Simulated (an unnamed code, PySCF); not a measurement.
# How long does PBE0 take for C4H11O2P?

C4H11O2P (SMILES C[PH](=O)CCCO) has 18 atoms, and is taken here as neutral and with spin multiplicity 1. An NMR calculation at the PBE0/pcSseg-1 level (181 basis functions) finished in 27 s in PySCF, on 1 thread of an Arm Neoverse V1.

Neighbour distances include: P–O 1.47 Å, C–P 1.83 to 1.84 Å, C–O 1.40 Å, C–C 1.52 to 1.53 Å. Single points, computed with the unnamed code. Each run used 4 threads of an AMD EPYC 9R45 (Zen 5).
- r²SCAN-D4 (def2-SVP, 157 functions; no search from other starts): energy −650.32382 hartree
- HF (STO-3G, 50 functions): energy −640.50864 hartree

Another geometry was used too. Neighbour distances include: P–O 1.47 Å, C–P 1.83 Å, C–O 1.41 Å, C–C 1.52 to 1.53 Å. NMR calculation with field gradients, computed with PySCF 2.14.0 (with in-house routines). Settings: pcSseg-1 (181 functions); density fitting. PBE0 took 27 s on 1 thread of an Arm Neoverse V1. Result: mean C shielding 151.3 ppm, mean H shielding 29.30 ppm, HOMO–LUMO gap 8.47 eV.

The r²SCAN-D4/def2-SVP run was launched with `dft run input.yaml --threads 4 --pin off --max-ram 7830MiB --events-out events.jsonl --progress --plain --runs-dir runs`.

Each time is the wall time of a single run on a shared host, where other jobs can slow it. The results hold for the settings shown, and need not be converged.
